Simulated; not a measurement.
# The cost of calculations on Zr2Se4

Zr2Se4 has 6 atoms, and is taken here as neutral and with spin multiplicity 1. A run at the MP2/def2-TZVP level (272 basis functions) needed 18 s, on 4 threads of an Arm Neoverse V2, building on an earlier run. Every run below took under a minute.

Neighbour distances: Zr–Zr 3.46 Å, Zr–Se 2.35 to 2.55 Å. Single points, run with an electronic-structure code. Settings: def2-TZVP (272 functions); no search from other starts; core potential; started from an earlier run. Hardware for each run: 4 threads of an Arm Neoverse V2.

| Method | Energy (hartree) | Correlation energy (hartree) | HOMO–LUMO gap (eV) | Wall time | Notes |
| --- | --- | --- | --- | --- | --- |
| BLYP-D4 | −9700.74739 | – | 1.56 | 8.0 s |  |
| revPBE-D4 | −9699.93767 | – | 1.59 | 7.0 s |  |
| r²SCAN-D4 | −9700.64047 | – | 1.88 | 18 s |  |
| PBE0-D4 | −9699.47654 | – | 3.19 | 23 s |  |
| MP2 | −9694.42174 | −1.70791 | – | 18 s | 36 frozen orbitals |

No ratio to BLYP-D4 is drawn for r²SCAN-D4, PBE0-D4 or MP2, because of a start from an earlier run.

The MP2 run was launched with `dft run in.yaml --threads 4 --pin off --events-out ev --progress --plain --max-ram 8704MiB`.

Each time is the wall time of a single run on a host shared with other jobs, which makes it rough. The times of the program are those of a development build of December 2026. The results hold for the settings shown, and need not be converged.
